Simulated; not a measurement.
# What PBE and HSE06 cost for GaSi71N96

The system is a supercell of composition GaSi71N96 with a charge of −1 per cell. A run at the HSE06 level (168 atoms, 1×1×1 k mesh) needed 6.5 min, on 8 threads of an AMD EPYC 7R43 (Zen 3), building on an earlier run. Every run below took under ten minutes.

Cell: 168 atoms, edges of 13.273, 13.273 and 11.705 Å, angles of 90°, 90° and 120°, 10.63 Å³ per atom. Single points with forces, run with an electronic-structure code. Settings: a 1×1×1 k mesh; no spin polarisation.

| Method | Basis | Gap (eV) | Largest force (eV/Å) | Wall time | Hardware | Notes |
| --- | --- | --- | --- | --- | --- | --- |
| PBE | PAW (an earlier set), 420 eV | 4.19 | 0.009 | 8.9 s | 8 threads, Intel Xeon Platinum 8559C (Emerald Rapids) | started from an earlier run |
| r²SCAN | PAW (an earlier set), 500 eV | 4.83 | 0.105 | 32 s | 8 threads, AMD EPYC 7R43 (Zen 3) |  |
| HSE06 | PAW (an earlier set), 420 eV | 5.64 | 0.117 | 6.5 min | 8 threads, AMD EPYC 7R43 (Zen 3) | started from an earlier run; also populations and analysis of states |

No ratio to PBE is drawn for r²SCAN or HSE06, since the runs differ in hardware and settings. The gap is 1.45 eV wider with HSE06 than with PBE.

The HSE06 run was launched with `dft run input.yaml --threads 8 --pin off --max-ram 19783MiB --backend cpu --events-out ev --progress --plain --runs-dir out`.

Each time is the wall time of a single run on a shared host, where other jobs can slow it. The times of the program are those of a development build of December 2026. Gaps lie between the cell's highest filled and lowest empty level on the k mesh. The results hold for the settings shown, and need not be converged.
